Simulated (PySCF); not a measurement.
# C7H7NO at 2 levels of theory: results, times and hardware

C7H7NO (SMILES [H]N=Cc1ccc(C=C)o1) has 16 atoms, and is taken here as neutral and with spin multiplicity 1. An NMR calculation at the PBE0/pcSseg-1 level (188 basis functions) finished in 36 s in PySCF, on 1 thread of an Arm Neoverse V1. Every run below took under a minute.

Neighbour distances include: C–O 1.35 Å, C–N 1.27 Å, C–C 1.33 to 1.44 Å, N–H 1.02 Å. NMR calculations, computed with PySCF 2.14.0 (with in-house routines). Settings: density fitting. Each one ran with 1 thread of an Arm Neoverse V1.

| Method | Basis | Mean C shielding (ppm) | Mean H shielding (ppm) | HOMO–LUMO gap (eV) | Wall time | Notes |
| --- | --- | --- | --- | --- | --- | --- |
| revPBE | 6-311G** (204 functions) | 52.5 | 24.60 | 2.83 | 23 s | continuum solvent, tetrahydrofuran |
| PBE0 | pcSseg-1 (188 functions) | 47.1 | 24.19 | 4.51 | 36 s | also field gradients, a triplet excitation and fields on a grid |

No cost ratio is given, since the runs differ in settings.

Each time is the wall time of a single run on a shared host, where other jobs can slow it. The results hold for the settings shown, and need not be converged.
